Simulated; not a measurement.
# How long does CCSD(T) take for C3H4S?

C3H4S (SMILES C=C1CS1) has 8 atoms, and is taken here as neutral and with spin multiplicity 1. A run at the CCSD(T)/def2-TZVPP level (191 basis functions) needed 44 s, on 2 threads of an Arm Neoverse V2. Every run below took under a minute.

Neighbour distances: C–S 1.73 to 1.83 Å, C–C 1.32 to 1.45 Å, C–H 1.08 to 1.09 Å. Single points, run with an electronic-structure code. Each run used 2 threads of an Arm Neoverse V2.

| Method | Basis | Energy (hartree) | Correlation energy (hartree) | HOMO–LUMO gap (eV) | Dipole (D) | Wall time | Notes |
| --- | --- | --- | --- | --- | --- | --- | --- |
| LDA | def2-TZVPP (191 functions) | −512.45742 | – | 4.21 | – | 1.0 s |  |
| revPBE-D4 | def2-TZVPP (191 functions) | −514.83636 | – | 4.27 | – | 1.6 s |  |
| B97M-V | def2-TZVPP (191 functions) | −514.82098 | – | 4.75 | – | 8.0 s |  |
| r²SCAN-D4 | def2-TZVPP (191 functions) | −514.81910 | – | 4.70 | 1.36 | 4.4 s | also forces |
| CAM-B3LYP-D4 | def2-TZVPP (191 functions) | −514.85859 | – | 8.74 | – | 2.6 s |  |
| HSE06-D4 | def2-TZVPP (191 functions) | −514.62457 | – | 5.58 | – | 2.5 s |  |
| PBE0-D4 | def2-TZVPP (191 functions) | −514.63910 | – | 6.36 | – | 2.2 s |  |
| PBE-QIDH | def2-TZVPP (191 functions) | −514.52549 | – | – | – | 4.2 s | 8 frozen orbitals |
| MP2 | def2-QZVPP (361 functions) | −514.17489 | −0.70489 | – | – | 15 s | 8 frozen orbitals |
| RPA@PBE | def2-TZVPP (191 functions) | −514.49206 | −1.07970 | – | – | 4.2 s | 8 frozen orbitals |
| CCSD(T) | def2-TZVPP (191 functions) | −514.17935 | −0.72560 | – | – | 44 s | 8 frozen orbitals |

At the same numerical settings on the same kind of machine, PBE-QIDH/def2-TZVPP took about 4.2 times as long as LDA/def2-TZVPP, RPA@PBE/def2-TZVPP about 4.2 times and CCSD(T)/def2-TZVPP about 44 times. No ratio to LDA/def2-TZVPP is drawn for r²SCAN-D4/def2-TZVPP or MP2/def2-QZVPP, since the runs differ in settings.

The CCSD(T)/def2-TZVPP run was launched with `dft run in.yaml --threads 2 --pin off --events-out ev --progress --plain --max-ram 4352MiB`.

Times are wall-clock times, each measured once on a shared host, where other jobs can slow it. The times of the program are those of a development build of December 2026. Unless noted, its times include a search for a lower state from other starts. Results belong to these settings; their convergence is not shown here.
